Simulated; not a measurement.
# C5H8OS2 at 2 levels of theory: results, times and hardware

C5H8OS2 (SMILES O=CCC1SCCS1) has 16 atoms, and is taken here as neutral and with spin multiplicity 1. A run at the r²SCAN-D4/def2-SVP level (160 basis functions) needed 2.1 s, on 4 threads of an Arm Neoverse V2. Every run below took under ten seconds.

Neighbour distances: C–S 1.82 to 1.84 Å, C–O 1.20 Å, C–C 1.51 to 1.52 Å, C–H 1.09 to 1.11 Å. Single points, run with an electronic-structure code. Hardware for each run: 4 threads of an Arm Neoverse V2.
- r²SCAN-D4 (def2-SVP, 160 functions; no search from other starts): 2.1 s; energy −1066.28320 hartree
- HF (STO-3G, 56 functions): 0.22 s; energy −1051.88461 hartree

No cost ratio is given, since the runs differ in settings.

The r²SCAN-D4/def2-SVP run was launched with `dft run input.yaml --threads 4 --pin off --max-ram 7830MiB --events-out events.jsonl --progress --plain --runs-dir runs`.

Times are wall-clock times, each measured once on a shared host, where other jobs can slow it. The program was a development build of December 2026, and later builds may differ in speed. Unless noted, its times include a search for a lower state from other starts. Results belong to these settings; their convergence is not shown here.
